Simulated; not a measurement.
The cost of calculations on C2H7AlFN

C2H7AlFN has 12 atoms, and is taken here as neutral and with spin multiplicity 1. A run at the CCSD(T)/def2-TZVPP level (264 basis functions) took 3.0 min, on 4 threads of an Arm Neoverse V2.

Neighbour distances include: Al–F 1.67 Å, Al–N 1.99 Å, Al–C 1.94 Å, C–N 1.54 Å. Single points, run with an electronic-structure code. Each run used 4 threads of an Arm Neoverse V2.

Method     Basis                       Energy (hartree)  Correlation energy (hartree)  HOMO–LUMO gap (eV)  Dipole (D)  Wall time  Notes
LDA        def2-TZVPP (264 functions)  −474.73432        –                             4.99                –           1.2 s
revPBE-D4  def2-TZVPP (264 functions)  −477.52541        –                             5.03                –           2.1 s
B97M-V     def2-TZVPP (264 functions)  −477.53590        –                             5.53                –           11 s
r²SCAN-D4  def2-TZVPP (264 functions)  −477.48880        –                             5.83                3.93        5.5 s      also forces
HSE06-D4   def2-TZVPP (264 functions)  −477.24916        –                             6.31                –           3.4 s
PBE0-D4    def2-TZVPP (264 functions)  −477.26781        –                             7.08                –           3.1 s
ωB97X-V    def2-TZVPP (264 functions)  −477.52271        –                             11.30               –           8.0 s
PBE-QIDH   def2-TZVPP (264 functions)  −477.14656        –                             –                   –           6.0 s      9 frozen orbitals
MP2        def2-QZVPP (508 functions)  −476.78620        −0.96608                      –                   –           26 s       9 frozen orbitals
RPA@PBE    def2-TZVPP (264 functions)  −477.20287        −1.45680                      –                   –           6.0 s      9 frozen orbitals
CCSD(T)    def2-TZVPP (264 functions)  −476.76979        −0.96841                      –                   –           3.0 min    9 frozen orbitals

With matching settings and hardware, PBE-QIDH/def2-TZVPP took about 4.8 times as long as LDA/def2-TZVPP, RPA@PBE/def2-TZVPP about 4.8 times and CCSD(T)/def2-TZVPP about 150 times. No ratio to LDA/def2-TZVPP is drawn for r²SCAN-D4/def2-TZVPP or MP2/def2-QZVPP, since the runs differ in settings.

The CCSD(T)/def2-TZVPP run was launched with:
    dft run in.yaml --threads 4 --pin off --events-out ev --progress --plain --max-ram 10444MiB

Times are wall-clock times, each measured once on a host shared with other jobs, which makes it rough. The program was a development build of December 2026, and later builds may differ in speed. Unless noted, its times include a search for a lower state from other starts. The results hold for the settings shown, and need not be converged.
